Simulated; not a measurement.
# How long does r²SCAN take for CH3CuO2?

CH3CuO2 (SMILES O=C[OH+][CuH-]) has 7 atoms, and is taken here as neutral and with spin multiplicity 1. A run at the r²SCAN-D4/def2-SVP level (88 basis functions) needed 2.9 s, on 2 threads of an Arm Neoverse N1. Every run below took under ten seconds.

Neighbour distances include: Cu–O 1.93 Å, C–O 1.19 to 1.38 Å, Cu–H 1.43 Å, O–H 0.98 Å. Single points, computed with an electronic-structure code. Each run used 2 threads of an Arm Neoverse N1.
- r²SCAN-D4 (def2-SVP, 88 functions; no search from other starts): 2.9 s; energy −1830.36019 hartree
- HF (STO-3G, 36 functions): 2.1 s; energy −1806.97436 hartree

No ratio is drawn from the two times, since the runs differ in settings.

The r²SCAN-D4/def2-SVP run was launched with `dft run input.yaml --threads 2 --pin off --max-ram 4350MiB --events-out events.jsonl --progress --plain --runs-dir runs`.

Times are wall-clock times, each measured once on a shared host, where other jobs can slow it. The times of the program are those of a development build of December 2026. Unless noted, its times include a search for a lower state from other starts. The results hold for the settings shown, and need not be converged.
